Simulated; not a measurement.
# Si18C18 at 2 levels of theory: results, times and hardware

The system is a slab of composition Si18C18. A relaxation of the atoms at the r²SCAN level (36 atoms, 9×3×1 k mesh) finished in 16 min, on 4 threads of an AMD EPYC 7R32 (Zen 2).

Starting cell: 36 atoms, edges of 3.078, 10.076 and 25.663 Å, angles of 90°. Relaxation of the atoms, computed with an electronic-structure code. Further output: fields on a grid. Settings: plane waves to 420 eV with PAW; a 9×3×1 k mesh; no spin polarisation. PBEsol took 3.4 min on 4 threads of an Intel Xeon at 2.6 GHz (Ice Lake). Result: no gap.

Another structure of this composition, at the start: 36 atoms, edges of 3.075, 10.554 and 25.999 Å, angles of 90°, 90° and 98.4°. Relaxation of the atoms, computed with an electronic-structure code. Further output: fields on a grid. Settings: plane waves to 500 eV with PAW; a 9×3×1 k mesh; no spin polarisation. r²SCAN took 16 min on 4 threads of an AMD EPYC 7R32 (Zen 2). Result: no gap.

The r²SCAN run was launched with `dft run input.yaml --threads 4 --pin off --max-ram 10240MiB --backend cpu --events-out ev --progress --plain --runs-dir out`.

Each time is the wall time of a single run on a host shared with other jobs, which makes it rough. The program was a development build of December 2026, and later builds may differ in speed. The results hold for the settings shown, and need not be converged.
